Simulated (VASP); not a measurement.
# Timings for TaCo14: PBE and r²SCAN

The system is a slab of composition TaCo14. A run at the r²SCAN level (15 atoms, 9×9×1 k mesh) took 1.7 h in VASP, with 1 MPI rank on an AMD EPYC (Zen 5).

Cell: 15 atoms, edges of 4.289, 4.289 and 19.993 Å, angles of 90°, 90° and 120°. Single point with forces, stress and populations, computed with VASP 6.6.1. Settings: plane waves to 580 eV with PAW (Co, Ta_pv); a 9×9×1 k mesh; spin-polarised. r²SCAN took 1.7 h with 1 MPI rank on an AMD EPYC (Zen 5). Result: no gap, largest force 0.023 eV/Å, net moment 22.79 μB.

The time of r²SCAN includes a first step with PBE, which took 33 min.

Another structure of this composition: 15 atoms, edges of 4.322, 4.322 and 20.053 Å, angles of 90°, 90° and 120°. Single point with forces, stress and populations, computed with VASP 6.6.1. Settings: plane waves to 520 eV with PAW (Co, Ta_pv); a 9×9×1 k mesh; spin-polarised. PBE took 36 min with 1 MPI rank on an Intel Xeon Platinum 8559C (Emerald Rapids). Result: no gap, largest force 0.030 eV/Å, net moment 19.81 μB.

A busy host probably lengthened the run of PBE.

Each step of the r²SCAN run was launched with `mpirun -np 1 vasp_std > vasp.out`.

Times are wall-clock times, each measured once on a host shared with other jobs, which makes it rough. The results hold for the settings shown, and need not be converged.
